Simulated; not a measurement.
# SiNH8OCl: results and run times by method

SiNH8OCl has 12 atoms, and is taken here as neutral and with spin multiplicity 1. A run at the CCSD(T)/def2-TZVPP level (258 basis functions) took 2.1 min, on 4 threads of an Arm Neoverse V2. Every run below took under five minutes.

Neighbour distances include: Si–Cl 2.10 Å, Si–N 1.84 Å, Si–H 1.49 to 1.76 Å, O–H 0.96 to 1.19 Å. No bond of normal length joins SiNH5Cl and H3O, which come within 1.05 Å. The geometry comes from a search for a transition state. Single points, computed with an electronic-structure code. Hardware for each run: 4 threads of an Arm Neoverse V2.

| Method | Basis | Energy (hartree) | Correlation energy (hartree) | HOMO–LUMO gap (eV) | Wall time | Notes |
| --- | --- | --- | --- | --- | --- | --- |
| BLYP-D4 | def2-TZVPP (258 functions) | −884.52398 | – | – | 1.8 s |  |
| PBE-D4 | def2-TZVPP (258 functions) | −884.07683 | – | – | 1.7 s |  |
| B97M-V | def2-TZVPP (258 functions) | −884.33014 | – | – | 7.0 s |  |
| r²SCAN-D4 | def2-TZVPP (258 functions) | −884.43819 | – | – | 3.4 s |  |
| HF | STO-3G (36 functions) | −872.30444 | – | – | 0.10 s |  |
| B3LYP-D4 | def2-TZVPP (258 functions) | −884.61581 | – | – | 2.3 s |  |
| PBE0-D4 | def2-TZVPP (258 functions) | −884.14374 | – | 7.35 | 2.6 s |  |
| ωB97M-V | def2-TZVPP (258 functions) | −884.44315 | – | – | 7.0 s |  |
| PBE-QIDH | def2-TZVPP (258 functions) | −883.95153 | – | – | 4.6 s | 12 frozen orbitals |
| MP2 | def2-QZVPP (494 functions) | −883.40038 | −0.93448 | – | 19 s | 12 frozen orbitals |
| RPA@PBE | def2-TZVPP (258 functions) | −883.80387 | −1.42426 | – | 4.4 s | 12 frozen orbitals |
| CCSD(T) | def2-TZVPP (258 functions) | −883.38266 | −0.94524 | – | 2.1 min | 12 frozen orbitals |

On like hardware and at like settings, PBE-QIDH/def2-TZVPP took about 2.7 times as long as PBE-D4/def2-TZVPP, RPA@PBE/def2-TZVPP about 2.6 times and CCSD(T)/def2-TZVPP about 74 times. No ratio to PBE-D4/def2-TZVPP is drawn for MP2/def2-QZVPP, since the runs differ in settings.

The CCSD(T)/def2-TZVPP run was launched with `dft run in.yaml --threads 4 --pin off --events-out ev --progress --plain --max-ram 9574MiB`.

Each time is the wall time of a single run on a host shared with other jobs, which makes it rough. The times of the program are those of a development build of December 2026. Unless noted, its times include a search for a lower state from other starts. Results belong to these settings; their convergence is not shown here.
